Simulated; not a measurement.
# What HF and r²SCAN cost for CH6FInSn

CH6FInSn has 10 atoms, and is taken here as neutral and with spin multiplicity 1. A run at the r²SCAN-D4/def2-SVP level (110 basis functions) took 1.4 s, on 2 threads of an Intel Xeon 6975P-C (Granite Rapids). Every run below took under ten seconds.

Neighbour distances include: Sn–F 2.23 Å, In–F 2.37 Å, In–C 2.20 Å, Sn–H 2.00 Å. Single points, run with an electronic-structure code. Each one ran with 2 threads of an Intel Xeon 6975P-C (Granite Rapids).
- r²SCAN-D4 (def2-SVP, 110 functions; no search from other starts; core potential): 1.4 s; energy −545.91837 hartree, HOMO–LUMO gap 1.51 eV
- HF (STO-3G, 70 functions): 0.89 s; energy −11784.99002 hartree

No ratio is drawn from the two times, since the runs differ in settings.

The r²SCAN-D4/def2-SVP run was launched with `dft run input.yaml --threads 2 --pin off --max-ram 4350MiB --events-out events.jsonl --progress --plain --runs-dir runs`.

Times are wall-clock times, each measured once on a shared host, where other jobs can slow it. The times of the program are those of a development build of December 2026. Unless noted, its times include a search for a lower state from other starts. The results hold for the settings shown, and need not be converged.
